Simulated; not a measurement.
C2H6F2INZr: results and run times by method

C2H6F2INZr has 13 atoms, and is taken here with a charge of +1 and with spin multiplicity 2. A run at the CCSD(T)/def2-TZVPP level (345 basis functions) took 9.2 min, on one NVIDIA H100 GPU and 2 threads of an AMD EPYC 7R13 (Zen 3). Every run below took under ten minutes.

Neighbour distances include: Zr–I 2.74 Å, Zr–F 1.90 Å, Zr–N 1.99 Å, Zr–C 3.03 Å. Single points, computed with an electronic-structure code. Settings: unrestricted; core potential. Each run used one NVIDIA H100 GPU and 2 threads of an AMD EPYC 7R13 (Zen 3).

Method     Basis                       Energy (hartree)  Correlation energy (hartree)  Wall time  Notes
PBE-D4     def2-TZVPP (345 functions)  −678.79099        –                             13 s
r²SCAN-D4  def2-TZVPP (345 functions)  −679.12503        –                             14 s
B3LYP-D4   def2-TZVPP (345 functions)  −679.26771        –                             12 s
PBE0-D4    def2-TZVPP (345 functions)  −678.78802        –                             14 s
ωB97M-V    def2-TZVPP (345 functions)  −678.90385        –                             27 s
B2PLYP     def2-TZVPP (345 functions)  −678.65445        –                             29 s       9 frozen orbitals
MP2        def2-QZVPP (628 functions)  −678.06560        −2.16359                      33 s       9 frozen orbitals
CCSD(T)    def2-TZVPP (345 functions)  −677.80905        −1.92877                      9.2 min    9 frozen orbitals

No ratio to PBE-D4/def2-TZVPP is drawn for the higher levels, because of different settings or searches for a lower state.

The CCSD(T)/def2-TZVPP run was launched with:
    dft run in.yaml --threads 2 --pin off --events-out ev --progress --plain --max-ram 22528MiB --backend cuda --devices 0, --max-vram 18GiB

Each time is the wall time of a single run on a host shared with other jobs, which makes it rough. Other jobs may have used the GPU too. The program was a development build of December 2026, and later builds may differ in speed. Unless noted, its times include a search for a lower state from other starts. The results hold for the settings shown, and need not be converged.
